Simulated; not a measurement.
What PBE and r²SCAN cost for MgZrN3

The system is a periodic cell of composition MgZrN3. A run at the r²SCAN level (5 atoms, 8×8×8 k mesh) took 55 s, on 1 thread of an Intel Xeon Platinum 8259CL (Cascade Lake). Every run below took under five minutes.

Cell: 5 atoms, edges of 4.016, 4.193 and 4.665 Å, angles of 90°, 115.4° and 90°, 14.19 Å³ per atom. Single points with forces and stress, run with an electronic-structure code. Settings: an 8×8×8 k mesh; no spin polarisation. Each run used 1 thread of an Intel Xeon Platinum 8259CL (Cascade Lake).

Method  Basis        Gap (eV)  Pressure (GPa)  Largest force (eV/Å)  Wall time  Notes
PBE     PAW, 420 eV  none      0.0             0.004                 2.7 min    also bands on a path, DOS, Bader charges, populations and fields on a grid
r²SCAN  PAW, 500 eV  none      −2.3            0.135                 55 s

No cost ratio is given, since the runs differ in settings.

The r²SCAN run was launched with:
    dft run input.yaml --threads 1 --pin off --max-ram 2560MiB --backend cpu --events-out ev --progress --plain --runs-dir out

Each time is the wall time of a single run on a shared host, where other jobs can slow it. The program was a development build of December 2026, and later builds may differ in speed. The results hold for the settings shown, and need not be converged.
